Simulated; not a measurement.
# How long does r²SCAN take for Li3Pt?

The system is a crystal of composition Li3Pt. A run at the r²SCAN level (4 atoms, 16×16×6 k mesh) needed 1.7 min, on 1 thread of an Arm Neoverse V2. Every run below took under five minutes.

Cell: 4 atoms, space group P4/mmm, edges of 2.917, 2.917 and 7.453 Å, angles of 90°, 15.85 Å³ per atom. Single points with forces and stress, run with an electronic-structure code. Settings: no spin polarisation. Hardware for each run: 1 thread of an Arm Neoverse V2.

| Method | Basis | k mesh | Gap (eV) | Pressure (GPa) | Largest force (eV/Å) | Wall time | Notes |
| --- | --- | --- | --- | --- | --- | --- | --- |
| PBE | PAW, 420 eV | 6×6×4 | none | −0.3 | 0.008 | 1.8 s |  |
| r²SCAN | PAW, 500 eV | 16×16×6 | none | −1.0 | 0.128 | 1.7 min | also bands on a path, DOS, Bader charges, populations and fields on a grid |

No cost ratio is given, since the runs differ in settings.

The r²SCAN run was launched with `dft run input.yaml --threads 1 --pin off --max-ram 3072MiB --backend cpu --events-out ev --progress --plain --runs-dir out`.

Each time is the wall time of a single run on a shared host, where other jobs can slow it. The program was a development build of December 2026, and later builds may differ in speed. Results belong to these settings; their convergence is not shown here.
